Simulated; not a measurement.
# Si2NH3BrF: results and run times by method

Si2NH3BrF (SMILES F[SiH2]N=[SiH]Br) has 8 atoms, and is taken here as neutral and with spin multiplicity 1. A run at the r²SCAN-D4/def2-SVP level (111 basis functions) took 4.2 s, on 2 threads of an Arm Neoverse N1. Every run below took under ten seconds.

Neighbour distances: Si–Br 2.21 Å, Si–F 1.62 Å, Si–N 1.61 to 1.72 Å, Si–H 1.45 Å. Single points, computed with an electronic-structure code. Each one ran with 2 threads of an Arm Neoverse N1.

| Method | Basis | Energy (hartree) | Wall time | Notes |
| --- | --- | --- | --- | --- |
| r²SCAN-D4 | def2-SVP (111 functions) | −3308.89438 | 4.2 s | no search from other starts |
| HF | STO-3G (49 functions) | −3269.40531 | 0.45 s |  |

No ratio is drawn from the two times, since the runs differ in settings.

The r²SCAN-D4/def2-SVP run was launched with `dft run input.yaml --threads 2 --pin off --max-ram 4350MiB --events-out events.jsonl --progress --plain --runs-dir runs`.

Each time is the wall time of a single run on a host shared with other jobs, which makes it rough. The times of the program are those of a development build of December 2026. Unless noted, its times include a search for a lower state from other starts. The results hold for the settings shown, and need not be converged.
